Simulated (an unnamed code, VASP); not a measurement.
# ZrPtTe3 at 2 levels of theory: results, times and hardware

The system is a crystal of composition ZrPtTe3. A relaxation of cell and atoms at the r²SCAN+rVV10 level (10 atoms, 4×4×4 k mesh) needed 3.0 min in the unnamed code, on 4 threads of an Arm Neoverse V1.

Starting cell: 10 atoms, space group Cmcm, edges of 7.636, 7.636 and 6.518 Å, angles of 90°, 90° and 131.1°, 28.65 Å³ per atom. Relaxation of cell and atoms, run with the unnamed code. Settings: plane waves to 500 eV with PAW; a 4×4×4 k mesh; no spin polarisation. r²SCAN+rVV10 took 3.0 min on 4 threads of an Arm Neoverse V1. Result: relaxed volume 29.34 Å³/atom, no gap.

The cell is the same as at the start above. Single point with forces, stress and fields on a grid, computed with VASP 6.6.1. Settings: plane waves to 500 eV with PAW (Pt, Te, Zr_sv); a 4×4×4 k mesh; no spin polarisation; PBEsol, with 1 MPI rank on a virtual AMD Turin. Result: no gap, pressure 0.0 GPa, largest force 0.020 eV/Å.

A busy host probably lengthened the run of PBEsol.

The r²SCAN+rVV10 run was launched with `dft run input.yaml --threads 4 --pin off --max-ram 4608MiB --backend cpu --events-out ev --progress --plain --runs-dir out`.

Times are wall-clock times, each measured once on a host shared with other jobs, which makes it rough. The times of the unnamed code are those of a development build of December 2026. Results belong to these settings; their convergence is not shown here.
